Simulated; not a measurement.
# What B97M-V and PBE0 cost for SeF6

SeF6 has 7 atoms, and is taken here with a charge of −1 and with spin multiplicity 2. A run at the PBE0/def2-SVPD level (179 basis functions) finished in 12 s, on 2 threads of an Intel Xeon at 2.5 GHz (Skylake/Cascade Lake).

Neighbour distances: Se–F 1.73 Å. Single point, run with an electronic-structure code. Settings: def2-SVPD (179 functions); unrestricted; no search from other starts. PBE0 took 12 s on 2 threads of an Intel Xeon at 2.5 GHz (Skylake/Cascade Lake). Result: energy −2999.04341 hartree.

Another geometry was used too. Neighbour distances: Se–F 1.69 Å. Single point with forces, run with an electronic-structure code. Settings: def2-TZVP (234 functions); restricted open-shell. B97M-V took 91 s on 2 threads of an AMD EPYC 7R13 (Zen 3). Result: energy −3000.20745 hartree.

The PBE0/def2-SVPD run was launched with `dft run input.yaml --threads 2 --pin off --max-ram 4350MiB --events-out events.jsonl --progress --plain --runs-dir runs`.

Each time is the wall time of a single run on a shared host, where other jobs can slow it. The program was a development build of December 2026, and later builds may differ in speed. Unless noted, its times include a search for a lower state from other starts. Results belong to these settings; their convergence is not shown here.
